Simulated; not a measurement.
# CH5KSn at 2 levels of theory: results, times and hardware

CH5KSn has 8 atoms, and is taken here as neutral and with spin multiplicity 1. A run at the CCSD(T)/def2-TZVP level (144 basis functions) needed 27 s, on 2 threads of an Arm Neoverse V2. Every run below took under a minute.

Neighbour distances include: K–Sn 3.31 Å, Sn–C 2.34 Å, K–C 2.94 Å, Sn–H 1.87 Å. Single points, run with an electronic-structure code. Settings: core potential. Each one ran with 2 threads of an Arm Neoverse V2.
- PBE0 (def2-TZVPD, 174 functions; also forces): 4.8 s; energy −855.13721 hartree, HOMO–LUMO gap 3.64 eV, dipole 8.82 D
- CCSD(T) (def2-TZVP, 144 functions; 10 frozen orbitals): 27 s; energy −854.02143 hartree, correlation energy −0.73095 hartree

No ratio is drawn from the two times, since the runs differ in settings.

The CCSD(T)/def2-TZVP run was launched with `dft run input.yaml --threads 2 --pin off --max-ram 4350MiB --events-out events.jsonl --progress --plain --runs-dir runs`.

Times are wall-clock times, each measured once on a host shared with other jobs, which makes it rough. The times of the program are those of a development build of December 2026. Unless noted, its times include a search for a lower state from other starts. The results hold for the settings shown, and need not be converged.
